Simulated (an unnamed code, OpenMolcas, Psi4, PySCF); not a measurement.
# Timings for InHF: PBE, CCSD(T) and more

InHF (SMILES [F][InH]) has 3 atoms, and is taken here as neutral and with spin multiplicity 2. A run at the CCSD(T)/def2-TZVPP level (95 basis functions) finished in 49 s in the unnamed code, on 1 thread of an Arm Neoverse V1.

Neighbour distances: In–F 1.97 Å, In–H 1.78 Å. Single points, computed with the unnamed code. Settings: unrestricted.

| Method | Basis | Energy (hartree) | Correlation energy (hartree) | Wall time | Hardware | Notes |
| --- | --- | --- | --- | --- | --- | --- |
| PBE | STO-3G (33 functions) | −5783.09253 | – | 2.4 s | 1 thread, Arm Neoverse V2 |  |
| revPBE | STO-3G (33 functions) | −5783.42822 | – | 2.4 s | 1 thread, Arm Neoverse V2 |  |
| r²SCAN | STO-3G (33 functions) | −5783.94845 | – | 6.9 s | 1 thread, Arm Neoverse V2 |  |
| HF | STO-3G (33 functions) | −5781.43577 | – | 0.58 s | 1 thread, Arm Neoverse V2 |  |
| B3LYP | STO-3G (33 functions) | −5783.77291 | – | 2.6 s | 1 thread, Arm Neoverse V2 |  |
| PBE0 | STO-3G (33 functions) | −5783.42791 | – | 2.6 s | 1 thread, Arm Neoverse V2 |  |
| ωB97M-V | STO-3G (33 functions) | −5783.89451 | – | 26 s | 1 thread, Arm Neoverse V2 |  |
| B2PLYP | STO-3G (33 functions) | −5783.20861 | – | 3.0 s | 1 thread, Arm Neoverse V2 | 19 frozen orbitals |
| MP2 | STO-3G (33 functions) | −5781.47809 | −0.04232 | 0.58 s | 1 thread, Arm Neoverse V2 | 19 frozen orbitals |
| RPA@PBE | STO-3G (33 functions) | −5781.53382 | −0.15375 | 2.7 s | 1 thread, Arm Neoverse V2 | 19 frozen orbitals |
| CCSD(T) | STO-3G (33 functions) | −5781.49914 | −0.06337 | 0.89 s | 1 thread, Arm Neoverse V2 | 19 frozen orbitals |
| CCSD(T) | def2-TZVPP (95 functions) | −289.81514 | −0.53557 | 49 s | 1 thread, Arm Neoverse V1 | 5 frozen orbitals; core potential |
| CCSDT | STO-3G (33 functions) | −5781.50029 | −0.06451 | 1.9 s | 1 thread, Arm Neoverse V2 | 19 frozen orbitals |
| CCSDT(Q) | STO-3G (33 functions) | −5781.50152 | −0.06575 | 4.8 s | 1 thread, Arm Neoverse V2 | 19 frozen orbitals |
| CCSDTQ | STO-3G (33 functions) | −5781.50077 | −0.06500 | 2.1 min | 1 thread, Arm Neoverse V2 | 19 frozen orbitals |
| full CI | STO-3G (33 functions) | −5781.50071 | – | 1.9 s | 1 thread, Arm Neoverse V2 | 19 frozen orbitals |

No ratio to PBE/STO-3G is drawn for the higher levels, because of different hardware or settings or searches for a lower state. CCSDTQ/STO-3G lies 1.63 millihartree below CCSD(T)/STO-3G.

The geometry is the same as above. Single points, run with PySCF 2.14.0. Settings: STO-3G (33 functions); unrestricted.

| Method | Energy (hartree) | Correlation energy (hartree) | Dipole (D) | Notes |
| --- | --- | --- | --- | --- |
| PBE | −5783.09254 | – | 0.44 |  |
| r²SCAN | −5783.94802 | – | 0.75 |  |
| HF | −5781.43577 | – | 2.07 | also forces |
| PBE0 | −5783.42792 | – | 0.87 |  |
| B2PLYP | −5783.20861 | – | – | 19 frozen orbitals |
| MP2 | −5781.47809 | −0.04232 | – | 19 frozen orbitals |
| CISD | −5781.49346 | −0.05768 | – | 19 frozen orbitals |
| CCSD(T) | −5781.49914 | −0.06337 | – | 19 frozen orbitals |
| CCSDT | −5781.50029 | −0.06451 | – | 19 frozen orbitals |

CCSDT lies 1.15 millihartree below CCSD(T).

The geometry is the same as above. Single points, computed with Psi4 1.11. Settings: unrestricted.

| Method | Basis | Energy (hartree) | Correlation energy (hartree) | Dipole (D) | Notes |
| --- | --- | --- | --- | --- | --- |
| revPBE | def2-TZVPP (95 functions) | −290.63905 | – | 2.71 | core potential; also forces |
| r²SCAN | def2-TZVPP (95 functions) | −290.64966 | – | 2.85 | core potential; also forces |
| PBE0 | def2-TZVPP (95 functions) | −290.52010 | – | 2.97 | core potential |
| MP2 | 3-21G (42 functions) | −5814.36279 | −0.15059 | – | 19 frozen orbitals |
| CCSD(T) | LANL2DZ (19 functions) | −101.98946 | −0.15652 | – | no frozen orbitals; core potential; Cartesian functions |

The geometry is the same as above. Single points with forces, run with OpenMolcas 26.06. Settings: unrestricted; core potential. Each one ran with 1 thread of an Arm Neoverse V1.

| Method | Basis | Energy (hartree) | Dipole (D) |
| --- | --- | --- | --- |
| PBE | def2-TZVP (87 functions) | −290.52584 | 2.73 |
| TPSS | def2-TZVP (87 functions) | −290.54959 | 2.74 |
| HF | def2-TZVP (87 functions) | −289.27940 | 3.28 |
| PBE0 | def2-SVP (45 functions) | −290.38133 | 2.79 |

The CCSD(T)/def2-TZVPP run was launched with `dft run run.yaml --threads 1 --pin off --max-ram 2610MiB --events-out events.jsonl --progress --plain --runs-dir runs`.

Each time is the wall time of a single run on a shared host, where other jobs can slow it. The unnamed code was a development build of December 2026, and later builds may differ in speed. Unless noted, its times include a search for a lower state from other starts. Results belong to these settings; their convergence is not shown here.
